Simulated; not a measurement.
# The cost of calculations on PtTe2

PtTe2 has 3 atoms, and is taken here as neutral and with spin multiplicity 5, which need not be its ground state. A run at the RPA@PBE/def2-TZVP level (140 basis functions) finished in 8.5 s, on 2 threads of an Arm Neoverse V2, building on an earlier run. Every run below took under five minutes.

Neighbour distances: Pt–Te 2.60 Å, Te–Te 2.69 Å. Single points, computed with an electronic-structure code. Settings: def2-TZVP (140 functions); unrestricted; no search from other starts; core potential; started from an earlier run. Hardware for each run: 2 threads of an Arm Neoverse V2.

| Method | Energy (hartree) | Correlation energy (hartree) | Wall time | Notes |
| --- | --- | --- | --- | --- |
| PBE-D4 | −655.44794 | – | 4.0 s |  |
| r²SCAN-D4 | −655.67104 | – | 9.5 s |  |
| BHLYP-D4 | −655.13327 | – | 10 s |  |
| PBE0-D4 | −655.41572 | – | 13 s |  |
| ωB97M-V | −655.23200 | – | 67 s |  |
| B2PLYP | −654.85001 | – | 12 s | 8 frozen orbitals |
| MP2 | −653.75816 | −1.31314 | 19 s | 8 frozen orbitals |
| RPA@PBE | −654.06619 | −1.70254 | 8.5 s | 8 frozen orbitals |

No ratio to PBE-D4 is drawn for the higher levels, because of a start from an earlier run.

The RPA@PBE run was launched with `dft run in.yaml --threads 2 --pin off --events-out ev --progress --plain --max-ram 4352MiB`.

Times are wall-clock times, each measured once on a shared host, where other jobs can slow it. The program was a development build of December 2026, and later builds may differ in speed. The results hold for the settings shown, and need not be converged.
